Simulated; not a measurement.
The cost of calculations on BHIBr

BHIBr has 4 atoms, and is taken here as neutral and with spin multiplicity 1. A run at the CCSD(T)/def2-TZVPP level (143 basis functions) finished in 50 s, on 2 threads of an Arm Neoverse V1. Every run below took under a minute.

Neighbour distances: B–Br 1.89 Å, I–H 1.61 Å. No bond of normal length joins BBr and HI, which come within 3.94 Å. Single points, run with an electronic-structure code. Settings: def2-TZVPP (143 functions); core potential. Hardware for each run: 2 threads of an Arm Neoverse V1.

Method     Energy (hartree)  Correlation energy (hartree)  HOMO–LUMO gap (eV)  Wall time  Notes
PBE-D4     −2896.80169       –                             –                   1.4 s
r²SCAN-D4  −2897.32158       –                             –                   3.4 s
B3LYP-D4   −2897.37696       –                             –                   2.3 s
PBE0-D4    −2896.91937       –                             5.26                2.1 s
ωB97M-V    −2897.07027       –                             –                   8.0 s
CCSD(T)    −2895.16164       −0.87726                      –                   50 s       14 frozen orbitals

With matching settings and hardware, r²SCAN-D4 took about 2.4 times as long as PBE-D4, ωB97M-V about 5.5 times and CCSD(T) about 34 times.

The CCSD(T) run was launched with:
    dft run in.yaml --threads 2 --pin off --events-out ev --progress --plain --max-ram 4352MiB

Times are wall-clock times, each measured once on a shared host, where other jobs can slow it. The program was a development build of December 2026, and later builds may differ in speed. Unless noted, its times include a search for a lower state from other starts. Results belong to these settings; their convergence is not shown here.
